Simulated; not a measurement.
# Timings for Ti3BiO3: PBE and r²SCAN

The system is a crystal of composition Ti3BiO3. A run at the r²SCAN level (7 atoms, 10×10×4 k mesh) took 22 s, on 1 thread of an Intel Xeon 6975P-C (Granite Rapids). Every run below took under a minute.

Cell: 7 atoms, space group P4/mmm, edges of 2.990, 2.990 and 10.216 Å, angles of 90°, 13.05 Å³ per atom. Single points with forces and stress, run with an electronic-structure code. Settings: no spin polarisation. Each run used 1 thread of an Intel Xeon 6975P-C (Granite Rapids).
- PBE (plane waves to 420 eV with PAW; 8×8×2 mesh): 3.5 s; no gap, pressure −0.1 GPa, largest force 0.050 eV/Å
- r²SCAN (plane waves to 500 eV with PAW; 10×10×4 mesh): 22 s; no gap, pressure −3.1 GPa, largest force 0.289 eV/Å

No cost ratio is given, since the runs differ in settings.

The r²SCAN run was launched with `dft run input.yaml --threads 1 --pin off --max-ram 2560MiB --backend cpu --events-out ev --progress --plain --runs-dir out`.

Each time is the wall time of a single run on a shared host, where other jobs can slow it. The program was a development build of December 2026, and later builds may differ in speed. The results hold for the settings shown, and need not be converged.
